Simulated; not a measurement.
The cost of calculations on Al4Sb4

Al4Sb4 has 8 atoms, and is taken here as neutral and with spin multiplicity 1. A run at the CCSD(T)/def2-SVP level (176 basis functions) finished in 2.6 min, on 4 threads of an Arm Neoverse V1, building on an earlier run. Every run below took under five minutes.

Neighbour distances: Sb–Sb 2.79 to 3.12 Å, Al–Sb 2.70 to 3.11 Å, Al–Al 2.58 Å. Single points, run with an electronic-structure code. Settings: no search from other starts; core potential; started from an earlier run. Each run used 4 threads of an Arm Neoverse V1.

Method      Basis                      Energy (hartree)  Correlation energy (hartree)  HOMO–LUMO gap (eV)  Dipole (D)  Wall time  Notes
PBE-D4      def2-TZVP (348 functions)  −1930.45841       –                             1.13                0.30        13 s       also forces
r²SCAN-D4   def2-TZVP (348 functions)  −1931.22578       –                             1.23                –           23 s
PBE0-D4     def2-TZVP (348 functions)  −1930.56315       –                             2.30                –           34 s
r²SCANh-D4  def2-TZVP (348 functions)  −1931.16706       –                             1.68                –           38 s
CCSD(T)     def2-SVP (176 functions)   −1925.26641       −0.80491                      –                   –           2.6 min    36 frozen orbitals

No ratio to PBE-D4/def2-TZVP is drawn for the higher levels, since the runs differ in settings.

The CCSD(T)/def2-SVP run was launched with:
    dft run in.yaml --threads 4 --pin off --events-out ev --progress --plain --max-ram 4787MiB

Times are wall-clock times, each measured once on a shared host, where other jobs can slow it. The times of the program are those of a development build of December 2026. The results hold for the settings shown, and need not be converged.
